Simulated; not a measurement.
# Timings for V3In: PBE and r²SCAN

The system is a crystal of composition V3In. A run at the r²SCAN level (4 atoms, 12×12×12 k mesh) needed 44 s, on 1 thread of an Intel Xeon at 2.5 GHz (Skylake/Cascade Lake). Every run below took under five minutes.

Cell: 4 atoms, space group Fm-3m, edges of 4.429 Å, angles of 60°, 15.36 Å³ per atom. Single points with forces and stress, computed with an electronic-structure code. Settings: a 12×12×12 k mesh. Each run used 1 thread of an Intel Xeon at 2.5 GHz (Skylake/Cascade Lake).

| Method | Basis | Gap (eV) | Pressure (GPa) | Wall time | Notes |
| --- | --- | --- | --- | --- | --- |
| PBE | PAW, 420 eV | none | 0.0 | 85 s | spin-polarised; also populations |
| r²SCAN | PAW, 500 eV | none | −3.0 | 44 s | no spin polarisation |

No ratio is drawn from the two times, since the runs differ in settings.

The r²SCAN run was launched with `dft run input.yaml --threads 1 --pin off --max-ram 2560MiB --backend cpu --events-out ev --progress --plain --runs-dir out`.

Times are wall-clock times, each measured once on a host shared with other jobs, which makes it rough. The times of the program are those of a development build of December 2026. Some runs may not have reached the lowest state. Results belong to these settings; their convergence is not shown here.
